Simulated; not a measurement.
# The cost of calculations on B4C

The system is a crystal of composition B4C. A run at the HSE06 level (15 atoms, 4×4×4 k mesh) finished in 83 s, on one NVIDIA H100 GPU and 2 threads of an AMD EPYC 7R13 (Zen 3). Every run below took under five minutes.

Cell: 15 atoms, space group Cm, edges of 5.194, 5.194 and 5.045 Å, angles of 114°, 114° and 65.2°, 7.22 Å³ per atom. Single points with forces, stress and bands on a path, computed with an electronic-structure code. Settings: no spin polarisation. Each one ran with one NVIDIA H100 GPU and 2 threads of an AMD EPYC 7R13 (Zen 3).

| Method | Basis | k mesh | Gap (eV) | Pressure (GPa) | Largest force (eV/Å) | Wall time | Notes |
| --- | --- | --- | --- | --- | --- | --- | --- |
| PBE | PAW, 420 eV | 6×6×6 | 2.92 | 1.8 | 0.255 | 15 s | also fields on a grid |
| r²SCAN | PAW, 500 eV | 6×6×6 | 3.22 | 0.0 | 0.003 | 23 s |  |
| HSE06 | PAW, 420 eV | 4×4×4 | 3.80 | −2.0 | 0.161 | 83 s |  |
| PBE0 | PAW, 420 eV | 4×4×4 | 4.52 | −2.1 | 0.174 | 2.8 min |  |

No ratio to PBE is drawn for r²SCAN, HSE06 or PBE0, since the runs differ in settings. A busy host probably lengthened the run of r²SCAN.

Starting cell: 15 atoms, space group Cm, edges of 5.195, 5.195 and 5.046 Å, angles of 114°, 114° and 65.2°, 7.22 Å³ per atom. Relaxations of cell and atoms, run with an electronic-structure code. Settings: a 6×6×6 k mesh; no spin polarisation.

| Method | Basis | Relaxed volume (Å³/atom) | Gap (eV) | Wall time | Hardware |
| --- | --- | --- | --- | --- | --- |
| PBE | PAW, 420 eV | 7.26 | 2.90 | 3.3 min | 1 thread, Intel Xeon at 2.5 GHz (Skylake/Cascade Lake) |
| r²SCAN | PAW, 500 eV | 7.22 | 3.22 | 43 s | 4 threads, Arm Neoverse V2 |

No cost ratio is given, since the runs differ in hardware and settings.

The r²SCAN (relaxation) run was launched with `dft run input.yaml --threads 4 --pin off --max-ram 8192MiB --backend cpu --events-out ev --progress --plain --runs-dir out`.

Each time is the wall time of a single run on a shared host, where other jobs can slow it. Other jobs may have used the GPU too. The times of the program are those of a development build of December 2026. Gaps are read on the k mesh, which can miss the band edges. Results belong to these settings; their convergence is not shown here.
